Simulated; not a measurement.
# Timings for C5H4S: HF and r²SCAN

C5H4S (SMILES S=C=C1C=CC1) has 10 atoms, and is taken here as neutral and with spin multiplicity 1. A run at the r²SCAN-D4/def2-SVP level (108 basis functions) took 2.1 s, on 2 threads of an Arm Neoverse V1. Every run below took under ten seconds.

Neighbour distances: C–S 1.56 Å, C–C 1.29 to 1.54 Å, C–H 1.07 to 1.09 Å. Single points, computed with an electronic-structure code. Hardware for each run: 2 threads of an Arm Neoverse V1.
- r²SCAN-D4 (def2-SVP, 108 functions; no search from other starts): 2.1 s; energy −590.61490 hartree
- HF (STO-3G, 38 functions): 0.18 s; energy −582.36975 hartree

No ratio is drawn from the two times, since the runs differ in settings.

The r²SCAN-D4/def2-SVP run was launched with `dft run input.yaml --threads 2 --pin off --max-ram 4350MiB --events-out events.jsonl --progress --plain --runs-dir runs`.

Times are wall-clock times, each measured once on a shared host, where other jobs can slow it. The times of the program are those of a development build of December 2026. Unless noted, its times include a search for a lower state from other starts. Results belong to these settings; their convergence is not shown here.
